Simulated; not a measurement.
What BLYP and CCSD(T) cost for CH6GeS2

CH6GeS2 (SMILES [CH3][GeH2][S]S) has 10 atoms, and is taken here as neutral and with spin multiplicity 1. A run at the CCSD(T)/def2-TZVPP level (247 basis functions) needed 91 s, on 4 threads of an Intel Xeon at 2.6 GHz. Every run below took under five minutes.

Neighbour distances include: Ge–S 2.24 Å, Ge–C 1.95 Å, S–S 2.06 Å, Ge–H 1.54 Å. Single points, run with an electronic-structure code. Hardware for each run: 4 threads of an Intel Xeon at 2.6 GHz.

Method        Basis                       Energy (hartree)  Correlation energy (hartree)  HOMO–LUMO gap (eV)  Dipole (D)  Wall time  Notes
BLYP-D4       def2-TZVPP (247 functions)  −2915.21137       –                             3.96                –           1.8 s
revPBE-D4     def2-TZVPP (247 functions)  −2914.88124       –                             4.02                –           1.8 s
B97M-V        def2-TZVPP (247 functions)  −2914.58644       –                             4.61                –           7.0 s
r²SCAN-D4     def2-TZVPP (247 functions)  −2915.08733       –                             4.43                2.23        3.8 s      also forces
CAM-B3LYP-D4  def2-TZVPP (247 functions)  −2915.29483       –                             8.56                –           3.5 s
HSE06-D4      def2-TZVPP (247 functions)  −2914.57426       –                             5.36                –           3.2 s
PBE0-D4       def2-TZVPP (247 functions)  −2914.59172       –                             6.14                –           2.8 s
B2PLYP        def2-TZVPP (247 functions)  −2914.50756       –                             –                   –           4.7 s      20 frozen orbitals
MP2           def2-QZVPP (466 functions)  −2913.02623       −1.10111                      –                   –           19 s       20 frozen orbitals
RPA@PBE       def2-TZVPP (247 functions)  −2913.12119       −1.32940                      –                   –           3.8 s      20 frozen orbitals
CCSD(T)       def2-TZVPP (247 functions)  −2912.74032       −0.88173                      –                   –           91 s       20 frozen orbitals

At the same numerical settings on the same kind of machine, B2PLYP/def2-TZVPP took about 2.6 times as long as BLYP-D4/def2-TZVPP, RPA@PBE/def2-TZVPP about 2.1 times and CCSD(T)/def2-TZVPP about 50 times. No ratio to BLYP-D4/def2-TZVPP is drawn for r²SCAN-D4/def2-TZVPP or MP2/def2-QZVPP, since the runs differ in settings.

The CCSD(T)/def2-TZVPP run was launched with:
    dft run in.yaml --threads 4 --pin off --events-out ev --progress --plain --max-ram 10444MiB

Each time is the wall time of a single run on a host shared with other jobs, which makes it rough. The program was a development build of December 2026, and later builds may differ in speed. Unless noted, its times include a search for a lower state from other starts. Results belong to these settings; their convergence is not shown here.
